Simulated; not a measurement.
# How long does CCSD(T) take for NHSO2?

NHSO2 (SMILES O=S=NO) has 5 atoms, and is taken here as neutral and with spin multiplicity 1. A run at the CCSD(T)/def2-TZVPP level (149 basis functions) finished in 68 s, on 1 thread of an Intel Xeon at 2.5 GHz (Skylake/Cascade Lake).

Neighbour distances: S–O 1.50 Å, N–S 1.59 Å, N–O 1.34 Å, O–H 0.99 Å. Single points, computed with an electronic-structure code. Hardware for each run: 1 thread of an Intel Xeon at 2.5 GHz (Skylake/Cascade Lake).
- PBE0 (def2-TZVPD, 172 functions; also forces): 11 s; energy −603.65551 hartree, HOMO–LUMO gap 5.08 eV, dipole 0.76 D
- CCSD(T) (def2-TZVPP, 149 functions; 8 frozen orbitals): 68 s; energy −603.18162 hartree, correlation energy −0.92387 hartree

No cost ratio is given, since the runs differ in settings.

Another geometry was used too. Neighbour distances: S–O 1.46 Å, N–S 1.55 Å, N–O 1.34 Å, O–H 0.99 Å. Single point, run with an electronic-structure code. Settings: def2-SVP (65 functions); no search from other starts. r²SCAN-D4 took 2.0 s on 1 thread of an Intel Xeon at 2.5 GHz (Skylake/Cascade Lake). Result: energy −603.47254 hartree.

The CCSD(T)/def2-TZVPP run was launched with `dft run input.yaml --threads 1 --pin off --max-ram 2610MiB --events-out events.jsonl --progress --plain --runs-dir runs`.

Times are wall-clock times, each measured once on a host shared with other jobs, which makes it rough. The times of the program are those of a development build of December 2026. Unless noted, its times include a search for a lower state from other starts. The results hold for the settings shown, and need not be converged.
